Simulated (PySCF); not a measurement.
# What ωB97X-D and PBE0 cost for C3H7ClGeO2

C3H7ClGeO2 (SMILES Cl[CH2][GeH]1[O]CC[O]1) has 14 atoms, and is taken here as neutral and with spin multiplicity 1. An NMR calculation at the PBE0/pcSseg-1 level (185 basis functions) took 13 s in PySCF, on 1 thread of an AMD EPYC 9R45 (Zen 5). Every run below took under a minute.

Neighbour distances include: Ge–O 1.79 Å, Ge–C 1.96 Å, C–Cl 1.78 Å, C–O 1.41 Å. NMR calculations, run with PySCF 2.14.0 (with in-house routines). Settings: pcSseg-1 (185 functions); density fitting. Each run used 1 thread of an AMD EPYC 9R45 (Zen 5).
- PBE0 (continuum solvent, cyclohexane): 13 s; mean C shielding 127.1 ppm, mean H shielding 27.36 ppm, HOMO–LUMO gap 8.09 eV
- ωB97X-D: 18 s; mean C shielding 127.7 ppm, mean H shielding 27.61 ppm, HOMO–LUMO gap 11.83 eV

No ratio is drawn from the two times, since the runs differ in settings.

Times are wall-clock times, each measured once on a shared host, where other jobs can slow it. Results belong to these settings; their convergence is not shown here.
